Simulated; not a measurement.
How long does CCSD(T) take for AlBSi2H8O?

AlBSi2H8O (SMILES O[BH][Al]([SiH3])[SiH3]) has 13 atoms, and is taken here as neutral and with spin multiplicity 1. A run at the CCSD(T)/def2-TZVPP level (300 basis functions) needed 4.9 min, on 4 threads of an Arm Neoverse V1.

Neighbour distances include: Al–Si 2.46 to 2.47 Å, Al–B 2.14 Å, B–O 1.36 Å, Si–H 1.49 Å. Single points, run with an electronic-structure code. Hardware for each run: 4 threads of an Arm Neoverse V1.

Method     Basis                       Energy (hartree)  Correlation energy (hartree)  HOMO–LUMO gap (eV)  Dipole (D)  Wall time  Notes
PBE-D4     def2-TZVPP (300 functions)  −925.80841        –                             2.84                2.57        3.8 s      also forces
r²SCAN-D4  def2-TZVPP (300 functions)  −926.23269        –                             3.23                2.56        7.0 s      also forces
PBE0-D4    def2-TZVPP (300 functions)  −925.89966        –                             4.68                –           6.0 s
ωB97M-V    def2-TZVPP (300 functions)  −926.25034        –                             8.36                2.70        20 s       also forces
ωB97X-V    def2-TZVPP (300 functions)  −926.20883        –                             8.84                –           13 s
B2PLYP     def2-TZVPP (300 functions)  −925.92784        –                             –                   –           9.0 s      17 frozen orbitals
MP2        def2-QZVPP (564 functions)  −924.81492        −0.71602                      –                   –           36 s       17 frozen orbitals
CCSD(T)    def2-TZVPP (300 functions)  −924.83628        −0.76675                      –                   –           4.9 min    17 frozen orbitals

At the same numerical settings on the same kind of machine, r²SCAN-D4/def2-TZVPP took about 1.8 times as long as PBE-D4/def2-TZVPP, and ωB97M-V/def2-TZVPP about 5.1 times. No ratio to PBE-D4/def2-TZVPP is drawn for the other higher levels, since the runs differ in settings.

The CCSD(T)/def2-TZVPP run was launched with:
    dft run in.yaml --threads 4 --pin off --events-out ev --progress --plain --max-ram 10444MiB

Times are wall-clock times, each measured once on a shared host, where other jobs can slow it. The times of the program are those of a development build of December 2026. Unless noted, its times include a search for a lower state from other starts. The results hold for the settings shown, and need not be converged.
